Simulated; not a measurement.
# How long does PBE0 take for CHSSi?

CHSSi has 4 atoms, and is taken here with a charge of +1 and with spin multiplicity 1. A geometry optimisation at the PBE0-D4/def2-TZVP level (111 basis functions) needed 39 s, on 2 threads of an Arm Neoverse V1.

Neighbour distances at the start: Si–S 2.13 Å, Si–C 1.76 Å, S–H 1.38 Å. Geometry optimisation, computed with an electronic-structure code. Settings: def2-TZVP (111 functions). PBE0-D4 took 39 s on 2 threads of an Arm Neoverse V1. Result: energy −725.67644 hartree.

Neighbour distances at the start: Si–S 1.57 Å, Si–C 1.76 Å, S–H 1.37 Å. Geometry optimisation, computed with an electronic-structure code. Settings: def2-SVP (55 functions). PBE-D4 took 15 s on 2 threads of an Arm Neoverse V1. Result: energy −725.24680 hartree.

The PBE0-D4/def2-TZVP run was launched with `dft run in.yaml --threads 2 --pin off --events-out ev --progress --plain --max-ram 4352MiB`.

Times are wall-clock times, each measured once on a host shared with other jobs, which makes it rough. The times of the program are those of a development build of December 2026. Unless noted, its times include a search for a lower state from other starts. The results hold for the settings shown, and need not be converged.
